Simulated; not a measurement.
C2H4CuF at 3 levels of theory: results, times and hardware

C2H4CuF has 8 atoms, and is taken here with a charge of −1 and with spin multiplicity 2. A run at the PBE0-D4/def2-TZVPD level (198 basis functions) finished in 12 s, on 2 threads of an Arm Neoverse V1, building on an earlier run. Every run below took under a minute.

Neighbour distances: Cu–F 1.76 Å, Cu–C 2.04 to 2.05 Å, C–C 1.38 Å, C–H 1.10 Å. Single points, run with an electronic-structure code. Settings: def2-TZVPD (198 functions); unrestricted; no search from other starts; started from an earlier run. Each run used 2 threads of an Arm Neoverse V1.

Method     Energy (hartree)  Wall time
PBE-D4     −1818.65295       8.0 s
r²SCAN-D4  −1818.99048       17 s
PBE0-D4    −1818.64716       12 s

No ratio to PBE-D4 is drawn for r²SCAN-D4 or PBE0-D4, because of a start from an earlier run. The highest filled level lies above zero in at least one run, where the extra charge is then held only by the finite basis.

The PBE0-D4 run was launched with:
    dft run in.yaml --threads 2 --pin off --events-out ev --progress --plain --max-ram 4352MiB

Times are wall-clock times, each measured once on a host shared with other jobs, which makes it rough. The program was a development build of December 2026, and later builds may differ in speed. The results hold for the settings shown, and need not be converged.
